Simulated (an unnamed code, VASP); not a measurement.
# What PBE and r²SCAN cost for Mg5Cd

The system is a crystal of composition Mg5Cd. A run at the r²SCAN level (6 atoms, 12×12×6 k mesh) needed 28 min in VASP, with 1 MPI rank on an Intel Xeon.

Starting cell: 6 atoms, space group Cm, edges of 5.991, 5.991 and 7.529 Å, angles of 104.2°, 104.2° and 30.2°, 21.93 Å³ per atom. Relaxation of cell and atoms, run with the unnamed code. Settings: plane waves to 420 eV with PAW; a 12×12×6 k mesh; no spin polarisation; PBE. Result: relaxed volume 22.48 Å³/atom, no gap.

Another cell: 6 atoms, space group Cm, edges of 3.124, 5.991 and 7.529 Å, angles of 104.2°, 90° and 105.1°, 21.93 Å³ per atom. Single point with forces, stress and fields on a grid, computed with VASP 6.6.1. Settings: plane waves to 660 eV with PAW (Cd, Mg); a 12×12×6 k mesh; no spin polarisation. r²SCAN took 28 min with 1 MPI rank on an Intel Xeon. Result: no gap, pressure −0.1 GPa, largest force 0.042 eV/Å.

The time of r²SCAN includes a first step with PBE, which took 7.7 min.

Each step of the r²SCAN run was launched with `mpirun -np 1 vasp_std > vasp.out`.

Times are wall-clock times, each measured once on a shared host, where other jobs can slow it. Results belong to these settings; their convergence is not shown here.
